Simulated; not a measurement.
B3As3H12 at 2 levels of theory: results, times and hardware

B3As3H12 has 18 atoms, and is taken here with a charge of −1 and with spin multiplicity 2. A run at the PBE0-D4/def2-SVP level (198 basis functions) took 13 s, on 4 threads of an Arm Neoverse V2.

Neighbour distances: B–As 2.07 Å, As–H 1.51 to 1.52 Å, B–H 1.21 Å. Single points, computed with an electronic-structure code. Settings: def2-SVP (198 functions); unrestricted; no search from other starts. Each one ran with 4 threads of an Arm Neoverse V2.

Method   Energy (hartree)  Wall time  Notes
PBE-D4   −6787.35590       7.5 s      started from an earlier run
PBE0-D4  −6787.58890       13 s

No cost ratio is given, since the runs differ in settings. The highest filled level lies above zero in at least one run, where the extra charge is then held only by the finite basis.

The PBE0-D4 run was launched with:
    dft run in.yaml --threads 4 --pin off --events-out ev --progress --plain --max-ram 4787MiB

Each time is the wall time of a single run on a host shared with other jobs, which makes it rough. The times of the program are those of a development build of December 2026. The results hold for the settings shown, and need not be converged.
